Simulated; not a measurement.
# Al15SiCN15 at 2 levels of theory: results, times and hardware

The system is a periodic cell of composition Al15SiCN15. A run at the HSE06 level (192 atoms, 1×1×1 k mesh) needed 86 s, on one NVIDIA GB300 GPU and 8 threads of an Arm Neoverse V2. Every run below took under five minutes.

Cell: 192 atoms, space group P1, edges of 12.454, 16.208 and 9.969 Å, angles of 90°, 10.48 Å³ per atom. Single point with forces, populations and analysis of states, run with an electronic-structure code. Settings: plane waves to 420 eV with PAW; a 1×1×1 k mesh; no spin polarisation. HSE06 took 86 s on one NVIDIA GB300 GPU and 8 threads of an Arm Neoverse V2. Result: gap 3.68 eV, largest force 0.148 eV/Å.

Starting cell: 192 atoms, space group P1, edges of 12.446, 16.168 and 9.975 Å, angles of 90°, 10.45 Å³ per atom. Relaxation of the atoms and part of the cell, computed with an electronic-structure code. Further output: populations. Settings: plane waves to 420 eV with PAW; a 1×1×1 shifted k mesh; no spin polarisation. PBEsol took 13 s on one NVIDIA GB300 GPU and 8 threads of an Arm Neoverse V2. Result: relaxed volume 10.48 Å³/atom, gap 3.37 eV.

The HSE06 run was launched with `dft run in.yaml --threads 8 --pin off --max-ram 118750MiB --runs-dir r --events-out ev --progress --plain --backend cuda --devices 0,`.

Times are wall-clock times, each measured once on a shared host, where other jobs can slow it. Other jobs may have used the GPU too. The program was a development build of December 2026, and later builds may differ in speed. Gaps are read on the k mesh, which can miss the band edges. The results hold for the settings shown, and need not be converged.
